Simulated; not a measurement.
# SnF2 at 3 levels of theory: results, times and hardware

The system is a periodic cell of composition SnF2. A run at the PBE0 level (24 atoms, 2×2×2 k mesh) finished in 92 s, on 6 threads of an Intel Xeon 6975P-C (Granite Rapids). Every run below took under five minutes.

Starting cell: 24 atoms, space group C2/c, edges of 7.113, 7.113 and 13.786 Å, angles of 108.1°, 108.1° and 40.4°, 17.76 Å³ per atom. Relaxations of cell and atoms, computed with an electronic-structure code. Settings: a 4×4×2 k mesh; no spin polarisation.
- PBE (plane waves to 420 eV with PAW): 2.5 min on 4 threads of an Arm Neoverse V1; relaxed volume 19.45 Å³/atom, gap 3.29 eV
- r²SCAN (plane waves to 500 eV with PAW (an earlier set)): 77 s on 6 threads of an Intel Xeon 6975P-C (Granite Rapids); relaxed volume 17.63 Å³/atom, gap 3.40 eV

No ratio is drawn from the two times, since the runs differ in hardware and settings.

Another cell: 24 atoms, space group C2/c, edges of 7.079, 7.079 and 13.781 Å, angles of 108.2°, 108.2° and 40.5°, 17.63 Å³ per atom. Single point with forces, stress, DOS, Bader charges, populations and fields on a grid, run with an electronic-structure code. Settings: plane waves to 420 eV with PAW (an earlier set); a 2×2×2 k mesh; no spin polarisation. PBE0 took 92 s on 6 threads of an Intel Xeon 6975P-C (Granite Rapids). Result: gap 4.65 eV, pressure 1.0 GPa, largest force 0.080 eV/Å.

The PBE0 run was launched with `dft run input.yaml --threads 6 --pin off --max-ram 14336MiB --backend cpu --events-out ev --progress --plain --runs-dir out`.

Times are wall-clock times, each measured once on a host shared with other jobs, which makes it rough. The program was a development build of December 2026, and later builds may differ in speed. Gaps are read on the k mesh, which can miss the band edges. Results belong to these settings; their convergence is not shown here.
